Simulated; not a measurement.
What PBEsol and r²SCAN cost for Li3LaBi2

The system is a periodic cell of composition Li3LaBi2. A relaxation of the atoms at the r²SCAN level (24 atoms, 2×2×2 k mesh) needed 57 s, on 8 threads of an Arm Neoverse V1. Every run below took under a minute.

Starting cell: 24 atoms, space group P1, edges of 7.605, 9.463 and 9.463 Å, angles of 120°, 90° and 90°, 24.58 Å³ per atom. Relaxation of the atoms, run with an electronic-structure code. Settings: plane waves to 500 eV with PAW; a 2×2×2 k mesh; no spin polarisation. r²SCAN took 57 s on 8 threads of an Arm Neoverse V1. Result: gap 0.41 eV.

Another cell: 24 atoms, space group P-3m1, edges of 7.463, 9.377 and 9.377 Å, angles of 120°, 90° and 90°, 23.68 Å³ per atom. Single point with forces and stress, run with an electronic-structure code. Settings: plane waves to 420 eV with PAW; a 4×3×3 k mesh; no spin polarisation. PBEsol took 9.7 s on 8 threads of an Arm Neoverse V1. Result: gap 0.09 eV, pressure 0.0 GPa.

The r²SCAN run was launched with:
    dft run input.yaml --threads 8 --pin off --max-ram 14336MiB --backend cpu --events-out ev --progress --plain --runs-dir out

Times are wall-clock times, each measured once on a shared host, where other jobs can slow it. The program was a development build of December 2026, and later builds may differ in speed. Gaps are read on the k mesh, which can miss the band edges. The results hold for the settings shown, and need not be converged.
